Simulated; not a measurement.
# What r²SCAN and CCSD(T) cost for C4H10Si3

C4H10Si3 (SMILES C#C[SiH2][SiH]([SiH3])C=C) has 17 atoms, and is taken here as neutral and with spin multiplicity 1. A run at the CCSD(T)/def2-SVP level (160 basis functions) took 79 s, on 2 threads of an Intel Xeon at 2.5 GHz (Skylake/Cascade Lake). Every run below took under five minutes.

Neighbour distances include: Si–Si 2.36 to 2.37 Å, Si–C 1.84 to 1.88 Å, C–C 1.22 to 1.34 Å, Si–H 1.49 to 1.50 Å. Single points, computed with an electronic-structure code. Each one ran with 2 threads of an Intel Xeon at 2.5 GHz (Skylake/Cascade Lake).

| Method | Basis | Energy (hartree) | Correlation energy (hartree) | Wall time | Notes |
| --- | --- | --- | --- | --- | --- |
| MP2 | def2-TZVPP (390 functions) | −1025.09800 | −0.99341 | 80 s | 19 frozen orbitals |
| CCSD(T) | def2-SVP (160 functions) | −1024.55801 | −0.93470 | 79 s | 19 frozen orbitals |

No cost ratio is given, since the runs differ in settings.

Another geometry was used too. Neighbour distances include: Si–Si 2.32 to 2.33 Å, Si–C 1.85 to 1.89 Å, C–C 1.20 to 1.32 Å, Si–H 1.46 to 1.48 Å. Single point, computed with an electronic-structure code. Settings: def2-SVP (160 functions); no search from other starts. r²SCAN-D4 took 5.4 s on 2 threads of an Intel Xeon at 2.5 GHz (Skylake/Cascade Lake). Result: energy −1026.25558 hartree, HOMO–LUMO gap 5.37 eV.

The CCSD(T)/def2-SVP run was launched with `dft run input.yaml --threads 2 --pin off --max-ram 5220MiB --events-out events.jsonl --progress --plain --runs-dir runs`.

Times are wall-clock times, each measured once on a shared host, where other jobs can slow it. The times of the program are those of a development build of December 2026. Unless noted, its times include a search for a lower state from other starts. The results hold for the settings shown, and need not be converged.
